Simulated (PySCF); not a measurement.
# How long does ωB97X take for NoH2O2?

NoH2O2 has 5 atoms, and is taken here as neutral and with spin multiplicity 1. A run at the ωB97X level (125 basis functions) needed 12 s in PySCF, on 2 threads of an Arm Neoverse V1, building on an earlier run. Every run below took under a minute.

Neighbour distances: No–O 2.07 Å, O–H 0.96 Å. Single points with forces, computed with PySCF 2.14.0. Settings: No Stuttgart RSC 1997 with ECP60, O def2-SVP, H def2-SVP (125 functions); density fitting; started from an earlier run. Hardware for each run: 2 threads of an Arm Neoverse V1.
- PBE: 11 s; energy −1100.31099 hartree, HOMO–LUMO gap 1.46 eV, dipole 2.21 D
- ωB97X: 12 s; energy −1100.14161 hartree, HOMO–LUMO gap 8.04 eV, dipole 2.98 D

No cost ratio is given, because of a start from an earlier run.

The ωB97X run was launched with `OMP_NUM_THREADS=2 python run.py`.

Each time is the wall time of a single run on a host shared with other jobs, which makes it rough. Results belong to these settings; their convergence is not shown here.
